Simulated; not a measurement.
# The cost of calculations on C4H4BrClO2

C4H4BrClO2 (SMILES O=C(O)C=CC(Cl)Br) has 12 atoms, and is taken here as neutral and with spin multiplicity 1. A run at the CCSD(T)/def2-SVP level (154 basis functions) took 63 s, on 4 threads of an Arm Neoverse V1.

Neighbour distances include: C–Br 1.95 Å, C–Cl 1.78 Å, C–O 1.20 to 1.34 Å, C–C 1.34 to 1.48 Å. Single points, run with an electronic-structure code. Each run used 4 threads of an Arm Neoverse V1.
- MP2 (def2-TZVPP, 332 functions; 20 frozen orbitals): 14 s; energy −3337.13760 hartree, correlation energy −1.56437 hartree
- CCSD(T) (def2-SVP, 154 functions; 20 frozen orbitals): 63 s; energy −3336.07651 hartree, correlation energy −1.33580 hartree

No cost ratio is given, since the runs differ in settings.

Another geometry was used too. Neighbour distances include: C–Br 1.97 Å, C–Cl 1.79 Å, C–O 1.20 to 1.34 Å, C–C 1.33 to 1.48 Å. Single point, run with an electronic-structure code. Settings: def2-SVP (154 functions); no search from other starts. r²SCAN-D4 took 2.4 s on 4 threads of an Arm Neoverse V1. Result: energy −3338.75133 hartree.

The CCSD(T)/def2-SVP run was launched with `dft run input.yaml --threads 4 --pin off --max-ram 7830MiB --events-out events.jsonl --progress --plain --runs-dir runs`.

Each time is the wall time of a single run on a host shared with other jobs, which makes it rough. The times of the program are those of a development build of December 2026. Unless noted, its times include a search for a lower state from other starts. Results belong to these settings; their convergence is not shown here.
